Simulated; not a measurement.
# In5As4 at 2 levels of theory: results, times and hardware

In5As4 has 9 atoms, and is taken here with a charge of +1 and with spin multiplicity 1. A run at the PBE0-D4/def2-SVP level (258 basis functions) took 30 s, on 4 threads of an Arm Neoverse V1. Every run below took under a minute.

Neighbour distances: In–In 3.28 to 3.48 Å, In–As 2.71 to 3.24 Å, As–As 2.43 to 2.61 Å. Single points, run with an electronic-structure code. Settings: def2-SVP (258 functions); no search from other starts; core potential. Each run used 4 threads of an Arm Neoverse V1.

| Method | Energy (hartree) | HOMO–LUMO gap (eV) | Wall time | Notes |
| --- | --- | --- | --- | --- |
| PBE-D4 | −9891.90366 | 0.35 | 11 s | started from an earlier run |
| PBE0-D4 | −9892.11207 | 1.44 | 30 s |  |

No cost ratio is given, since the runs differ in settings.

The PBE0-D4 run was launched with `dft run in.yaml --threads 4 --pin off --events-out ev --progress --plain --max-ram 6963MiB`.

Each time is the wall time of a single run on a host shared with other jobs, which makes it rough. The program was a development build of December 2026, and later builds may differ in speed. Results belong to these settings; their convergence is not shown here.
